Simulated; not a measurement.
# BSiSbH4 at 2 levels of theory: results, times and hardware

BSiSbH4 has 7 atoms, and is taken here as neutral and with spin multiplicity 1. A run at the r²SCAN-D4/def2-SVP level (78 basis functions) needed 2.2 s, on 1 thread of an Arm Neoverse V2.

Neighbour distances include: Si–Sb 2.75 Å, B–Sb 2.43 Å, B–Si 1.92 Å, Si–H 1.47 Å. Single points, computed with an electronic-structure code. Hardware for each run: 1 thread of an Arm Neoverse V2.

| Method | Basis | Energy (hartree) | Wall time | Notes |
| --- | --- | --- | --- | --- |
| r²SCAN-D4 | def2-SVP (78 functions) | −556.85167 | 2.2 s | no search from other starts; core potential |
| HF | STO-3G (45 functions) | −6563.58922 | 0.58 s |  |

No ratio is drawn from the two times, since the runs differ in settings.

The r²SCAN-D4/def2-SVP run was launched with `dft run input.yaml --threads 1 --pin off --max-ram 2610MiB --events-out events.jsonl --progress --plain --runs-dir runs`.

Each time is the wall time of a single run on a host shared with other jobs, which makes it rough. The times of the program are those of a development build of December 2026. Unless noted, its times include a search for a lower state from other starts. The results hold for the settings shown, and need not be converged.
